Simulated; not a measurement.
YSi11HO24: results and run times by method

The system is a supercell of composition YSi11HO24. A run at the HSE06 level (37 atoms, 1×1×1 shifted k mesh) took 22 s, on 8 threads of an Arm Neoverse V2, building on an earlier run.

Cell: 37 atoms, edges of 7.454, 7.454 and 10.042 Å, angles of 70.3°, 70.3° and 71.4°, 13.00 Å³ per atom. Single points with forces, run with an electronic-structure code. Settings: a 1×1×1 shifted k mesh; no spin polarisation. Each one ran with 8 threads of an Arm Neoverse V2.

Method  Basis                         Gap (eV)  Largest force (eV/Å)  Wall time  Notes
PBE     PAW (an earlier set), 550 eV  5.35      0.026                 3.4 s
r²SCAN  PAW (an earlier set), 500 eV  5.92      0.499                 4.6 s
HSE06   PAW (an earlier set), 420 eV  7.09      0.584                 22 s       started from an earlier run; also populations and analysis of states

No ratio to PBE is drawn for r²SCAN or HSE06, since the runs differ in settings.

The HSE06 run was launched with:
    dft run input.yaml --threads 8 --pin off --max-ram 19783MiB --backend cpu --events-out ev --progress --plain --runs-dir out

Times are wall-clock times, each measured once on a host shared with other jobs, which makes it rough. The program was a development build of December 2026, and later builds may differ in speed. Gaps lie between the cell's highest filled and lowest empty level on the k mesh. The 1×1×1 mesh is coarse, and a denser one would cost more. The results hold for the settings shown, and need not be converged.
